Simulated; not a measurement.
# CF3HfNO: results and run times by method

CF3HfNO (SMILES O=C=[N][Hf]([F])([F])[F]) has 7 atoms, and is taken here as neutral and with spin multiplicity 3, which need not be its ground state. A run at the CCSD(T)/def2-SVP level (116 basis functions) finished in 93 s, on 2 threads of an Intel Xeon 6975P-C (Granite Rapids). Every run below took under five minutes.

Neighbour distances: Hf–F 1.91 to 1.98 Å, Hf–N 2.36 Å, C–O 1.16 Å, C–N 1.22 Å. Single points, run with an electronic-structure code. Settings: unrestricted; core potential. Each run used 2 threads of an Intel Xeon 6975P-C (Granite Rapids).
- MP2 (def2-TZVPP, 242 functions; 6 frozen orbitals): 21 s; energy −514.95205 hartree, correlation energy −1.57525 hartree
- CCSD(T) (def2-SVP, 116 functions; 6 frozen orbitals): 93 s; energy −514.01873 hartree, correlation energy −1.23890 hartree

No ratio is drawn from the two times, since the runs differ in settings.

Another geometry was used too. Neighbour distances: Hf–F 1.90 Å, Hf–N 2.03 Å, C–O 1.16 Å, C–N 1.21 Å. Single point, computed with an electronic-structure code. Settings: def2-SVPD (167 functions); unrestricted; core potential. PBE0 took 1.8 min on 2 threads of an Intel Xeon 6975P-C (Granite Rapids). Result: energy −514.92995 hartree.

The CCSD(T)/def2-SVP run was launched with `dft run input.yaml --threads 2 --pin off --max-ram 5220MiB --events-out events.jsonl --progress --plain --runs-dir runs`.

Times are wall-clock times, each measured once on a shared host, where other jobs can slow it. The times of the program are those of a development build of December 2026. Unless noted, its times include a search for a lower state from other starts. The results hold for the settings shown, and need not be converged.
